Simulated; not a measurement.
# Mg6Si: results and run times by method

Mg6Si has 7 atoms, and is taken here with a charge of −1 and with spin multiplicity 2. A run at the RPA@PBE/def2-TZVPD level (253 basis functions) needed 23 s, on 4 threads of an Arm Neoverse V1, building on an earlier run. Every run below took under five minutes.

Neighbour distances: Mg–Si 2.62 to 2.79 Å, Mg–Mg 2.93 to 3.22 Å. Single points, computed with an electronic-structure code. Settings: def2-TZVPD (253 functions); unrestricted; no search from other starts; started from an earlier run. Hardware for each run: 4 threads of an Arm Neoverse V1.

| Method | Energy (hartree) | Correlation energy (hartree) | Wall time | Notes |
| --- | --- | --- | --- | --- |
| PBE-D4 | −1489.17417 | – | 30 s | also forces |
| r²SCAN-D4 | −1489.84596 | – | 3.9 min |  |
| B3LYP-D4 | −1490.14984 | – | 52 s |  |
| HSE06-D4 | −1489.25680 | – | 88 s |  |
| PBE0-D4 | −1489.29288 | – | 89 s |  |
| MP2 | −1487.88407 | −1.31717 | 30 s | 11 frozen orbitals |
| RPA@PBE | −1488.60857 | −2.11469 | 23 s | 11 frozen orbitals |

No ratio to PBE-D4 is drawn for the higher levels, since the runs differ in settings. ⟨S²⟩ of the unrestricted determinant reaches 2.54, against 0.75 for a pure spin state.

The RPA@PBE run was launched with `dft run in.yaml --threads 4 --pin off --events-out ev --progress --plain --max-ram 4787MiB`.

Each time is the wall time of a single run on a shared host, where other jobs can slow it. The program was a development build of December 2026, and later builds may differ in speed. Results belong to these settings; their convergence is not shown here.
